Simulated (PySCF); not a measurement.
# How long does PBE0 take for C4H5FGe?

C4H5FGe (SMILES F[C]1=CC=[CH][GeH2]1) has 11 atoms, and is taken here as neutral and with spin multiplicity 1. A TDDFT calculation at the PBE0/def2-SVPD level (181 basis functions) finished in 20 s in PySCF, on 1 thread of an Arm Neoverse V1.

Neighbour distances include: Ge–C 1.95 to 1.96 Å, C–F 1.35 Å, C–C 1.34 to 1.46 Å, Ge–H 1.50 Å. TDDFT calculations with polarisability, computed with PySCF 2.14.0 (with in-house routines). Settings: def2-SVPD (181 functions); density fitting. Each one ran with 1 thread of an Arm Neoverse V1.

| Method | Lowest singlet excitation (eV) | HOMO–LUMO gap (eV) | Wall time | Notes |
| --- | --- | --- | --- | --- |
| revPBE | 4.39 | 3.25 | 20 s | 3 singlets and 5 triplets; Tamm–Dancoff |
| PBE0 | 4.31 | 5.17 | 20 s | 6 singlets and 2 triplets |

No cost ratio is given, since the runs differ in settings.

Times are wall-clock times, each measured once on a host shared with other jobs, which makes it rough. Results belong to these settings; their convergence is not shown here.
